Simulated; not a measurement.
# How long does CCSD(T) take for CH5BFNSi?

CH5BFNSi (SMILES C=NB(F)[SiH3]) has 10 atoms, and is taken here as neutral and with spin multiplicity 1. A run at the CCSD(T)/def2-TZVPP level (236 basis functions) took 93 s, on 4 threads of an Arm Neoverse V2.

Neighbour distances include: B–Si 2.03 Å, B–F 1.34 Å, C–N 1.24 Å, B–N 1.37 Å. Single points, computed with an electronic-structure code. Hardware for each run: 4 threads of an Arm Neoverse V2.

| Method | Basis | Energy (hartree) | Correlation energy (hartree) | HOMO–LUMO gap (eV) | Dipole (D) | Wall time | Notes |
| --- | --- | --- | --- | --- | --- | --- | --- |
| PBE-D4 | def2-TZVPP (236 functions) | −509.79649 | – | 4.00 | 2.95 | 2.0 s | also forces |
| r²SCAN-D4 | def2-TZVPP (236 functions) | −510.05737 | – | 4.47 | 3.01 | 3.6 s | also forces |
| B3LYP-D4 | def2-TZVPP (236 functions) | −510.24177 | – | 5.97 | 3.07 | 4.4 s | also forces |
| PBE0-D4 | def2-TZVPP (236 functions) | −509.83378 | – | 6.42 | – | 3.0 s |  |
| ωB97X-V | def2-TZVPP (236 functions) | −510.07940 | – | 11.12 | – | 6.5 s |  |
| B2PLYP | def2-TZVPP (236 functions) | −509.91932 | – | – | – | 3.7 s | 9 frozen orbitals |
| MP2 | def2-QZVPP (448 functions) | −509.34417 | −0.88950 | – | – | 17 s | 9 frozen orbitals |
| CCSD(T) | def2-TZVPP (236 functions) | −509.33592 | −0.89997 | – | – | 93 s | 9 frozen orbitals |

At the same numerical settings on the same kind of machine, r²SCAN-D4/def2-TZVPP took about 1.8 times as long as PBE-D4/def2-TZVPP, and B3LYP-D4/def2-TZVPP about 2.1 times. No ratio to PBE-D4/def2-TZVPP is drawn for the other higher levels, since the runs differ in settings.

The CCSD(T)/def2-TZVPP run was launched with `dft run in.yaml --threads 4 --pin off --events-out ev --progress --plain --max-ram 10444MiB`.

Times are wall-clock times, each measured once on a shared host, where other jobs can slow it. The program was a development build of December 2026, and later builds may differ in speed. Unless noted, its times include a search for a lower state from other starts. Results belong to these settings; their convergence is not shown here.
